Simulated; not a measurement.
# How long does CCSD(T) take for C2H5FGeO?

C2H5FGeO (SMILES C=C[O][GeH2][F]) has 10 atoms, and is taken here as neutral and with spin multiplicity 1. A run at the CCSD(T)/def2-TZVPP level (242 basis functions) took 3.8 min, on 4 threads of an Arm Neoverse V1.

Neighbour distances include: Ge–F 1.74 Å, Ge–O 1.77 Å, C–O 1.35 Å, C–C 1.33 Å. Single points, run with an electronic-structure code. Each run used 4 threads of an Arm Neoverse V1.

| Method | Basis | Energy (hartree) | Correlation energy (hartree) | HOMO–LUMO gap (eV) | Dipole (D) | Wall time | Notes |
| --- | --- | --- | --- | --- | --- | --- | --- |
| LDA | def2-TZVPP (242 functions) | −2326.35337 | – | 4.93 | – | 1.2 s |  |
| BLYP-D4 | def2-TZVPP (242 functions) | −2331.44042 | – | 4.98 | – | 2.0 s |  |
| B97M-V | def2-TZVPP (242 functions) | −2330.98328 | – | 5.52 | – | 11 s |  |
| r²SCAN-D4 | def2-TZVPP (242 functions) | −2331.29315 | – | 5.54 | 1.93 | 4.8 s | also forces |
| HSE06-D4 | def2-TZVPP (242 functions) | −2330.88229 | – | 6.37 | – | 3.5 s |  |
| LC-ωPBE | def2-TZVPP (242 functions) | −2330.99991 | – | 12.14 | – | 2.7 s |  |
| PBE0-D4 | def2-TZVPP (242 functions) | −2330.89417 | – | 7.15 | – | 3.1 s |  |
| B2PLYP | def2-TZVPP (242 functions) | −2330.88663 | – | – | – | 6.0 s | 13 frozen orbitals |
| MP2 | def2-QZVPP (467 functions) | −2329.90109 | −1.38968 | – | – | 27 s | 13 frozen orbitals |
| RPA@PBE | def2-TZVPP (242 functions) | −2330.04077 | −1.66402 | – | – | 6.0 s | 13 frozen orbitals |
| CCSD(T) | def2-TZVPP (242 functions) | −2329.58173 | −1.12489 | – | – | 3.8 min | 13 frozen orbitals |

At the same numerical settings on the same kind of machine, B2PLYP/def2-TZVPP took about 4.8 times as long as LDA/def2-TZVPP, RPA@PBE/def2-TZVPP about 4.8 times and CCSD(T)/def2-TZVPP about 180 times. No ratio to LDA/def2-TZVPP is drawn for r²SCAN-D4/def2-TZVPP or MP2/def2-QZVPP, since the runs differ in settings.

The CCSD(T)/def2-TZVPP run was launched with `dft run in.yaml --threads 4 --pin off --events-out ev --progress --plain --max-ram 10444MiB`.

Each time is the wall time of a single run on a host shared with other jobs, which makes it rough. The times of the program are those of a development build of December 2026. Unless noted, its times include a search for a lower state from other starts. Results belong to these settings; their convergence is not shown here.
